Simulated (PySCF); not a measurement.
# How long does PBE0 take for C5H9BCl2S?

C5H9BCl2S (SMILES ClB(Cl)C1CCCCS1) has 18 atoms, and is taken here as neutral and with spin multiplicity 1. An NMR calculation at the PBE0/pcSseg-1 level (219 basis functions) took 41 s in PySCF, on 1 thread of an Arm Neoverse V1. Every run below took under a minute.

Neighbour distances include: B–Cl 1.75 Å, C–S 1.82 to 1.84 Å, C–C 1.52 to 1.53 Å, B–C 1.57 Å. NMR calculations, run with PySCF 2.14.0 (with in-house routines). Settings: pcSseg-1 (219 functions); density fitting. Each run used 1 thread of an Arm Neoverse V1.

| Method | Mean C shielding (ppm) | Mean H shielding (ppm) | HOMO–LUMO gap (eV) | Wall time | Notes |
| --- | --- | --- | --- | --- | --- |
| KT2 | 147.4 | 29.15 | 2.93 | 57 s |  |
| PBE0 | 151.5 | 29.28 | 5.04 | 41 s | continuum solvent, chloroform |

No ratio is drawn from the two times, since the runs differ in settings.

Each time is the wall time of a single run on a host shared with other jobs, which makes it rough. The results hold for the settings shown, and need not be converged.
